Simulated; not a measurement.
# How long does MP2 take for BGeH5O?

BGeH5O (SMILES [BH2][GeH2][OH]) has 8 atoms, and is taken here as neutral and with spin multiplicity 3, which need not be its ground state. A run at the MP2/ANO-RCC-VTZP level (173 basis functions) finished in 35 s, on 2 threads of an Arm Neoverse V1. Every run below took under a minute.

Neighbour distances include: Ge–O 1.79 Å, B–Ge 2.05 Å, Ge–H 1.55 Å, O–H 0.96 Å. Single point, run with an electronic-structure code. Settings: def2-mTZVP (94 functions); restricted open-shell; density fitting; scalar-relativistic. B97M-V took 17 s on 2 threads of an Arm Neoverse V1. Result: energy −2196.77251 hartree.

Another geometry was used too. Neighbour distances include: Ge–O 1.75 Å, B–Ge 2.10 Å, Ge–H 1.56 to 1.57 Å, O–H 0.99 Å. The geometry need not be a minimum. Single point with forces, computed with an electronic-structure code. Settings: ANO-RCC-VTZP (173 functions); unrestricted. MP2 (no frozen orbitals) took 35 s on 2 threads of an Arm Neoverse V1. Result: energy −2200.68343 hartree, correlation energy −1.15683 hartree.

The MP2/ANO-RCC-VTZP run was launched with `dft run in.yaml --threads 2 --pin off --events-out ev --progress --plain --max-ram 4352MiB`.

Times are wall-clock times, each measured once on a shared host, where other jobs can slow it. The times of the program are those of a development build of December 2026. Unless noted, its times include a search for a lower state from other starts. Results belong to these settings; their convergence is not shown here.
